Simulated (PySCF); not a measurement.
# Timings for C4H3BrF2: KT2 and ωB97X-D

C4H3BrF2 (SMILES C#CC(F)(F)CBr) has 10 atoms, and is taken here as neutral and with spin multiplicity 1. A TDDFT calculation at the ωB97X-D/def2-SVPD level (191 basis functions) took 35 s in PySCF, on 1 thread of an Intel Xeon Platinum 8375C (Ice Lake). Every run below took under a minute.

Neighbour distances: C–Br 1.94 Å, C–F 1.36 to 1.37 Å, C–C 1.20 to 1.53 Å, C–H 1.05 to 1.09 Å. TDDFT calculation with polarisability, computed with PySCF 2.14.0 (with in-house routines). Settings: def2-SVPD (191 functions); density fitting; continuum solvent, acetonitrile. ωB97X-D (6 singlets) took 35 s on 1 thread of an Intel Xeon Platinum 8375C (Ice Lake). Result: lowest singlet excitation 6.25 eV, HOMO–LUMO gap 11.32 eV.

The geometry is the same as above. NMR calculation with field gradients, run with PySCF 2.14.0 (with in-house routines). Settings: pcSseg-1 (158 functions); density fitting; continuum solvent, acetonitrile. KT2 took 25 s on 1 thread of an Intel Xeon Platinum 8375C (Ice Lake). Result: mean C shielding 104.9 ppm, mean H shielding 27.82 ppm, HOMO–LUMO gap 5.48 eV.

Times are wall-clock times, each measured once on a host shared with other jobs, which makes it rough. The results hold for the settings shown, and need not be converged.
